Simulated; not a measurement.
# How long does PBE0 take for C4H3FN2O?

C4H3FN2O (SMILES O=Cc1cnc(F)[nH]1) has 11 atoms, and is taken here as neutral and with spin multiplicity 3, which need not be its ground state. A run at the PBE0/def2-SVPD level (190 basis functions) finished in 34 s, on 2 threads of an Arm Neoverse N1. Every run below took under a minute.

Neighbour distances include: C–F 1.31 Å, C–O 1.22 Å, C–N 1.31 to 1.39 Å, C–C 1.39 to 1.45 Å. Single point, computed with an electronic-structure code. Settings: def2-SVPD (190 functions); unrestricted. PBE0 took 34 s on 2 threads of an Arm Neoverse N1. Result: energy −437.90355 hartree.

Another geometry was used too. Neighbour distances include: C–F 1.31 Å, C–O 1.21 Å, C–N 1.30 to 1.38 Å, C–C 1.38 to 1.44 Å. Single point, run with an electronic-structure code. Settings: def2-SVP (127 functions); unrestricted; no search from other starts. r²SCAN-D4 took 17 s on 2 threads of an Arm Neoverse N1. Result: energy −438.12158 hartree.

The PBE0/def2-SVPD run was launched with `dft run input.yaml --threads 2 --pin off --max-ram 4350MiB --events-out events.jsonl --progress --plain --runs-dir runs`.

Each time is the wall time of a single run on a shared host, where other jobs can slow it. The program was a development build of December 2026, and later builds may differ in speed. Unless noted, its times include a search for a lower state from other starts. The results hold for the settings shown, and need not be converged.
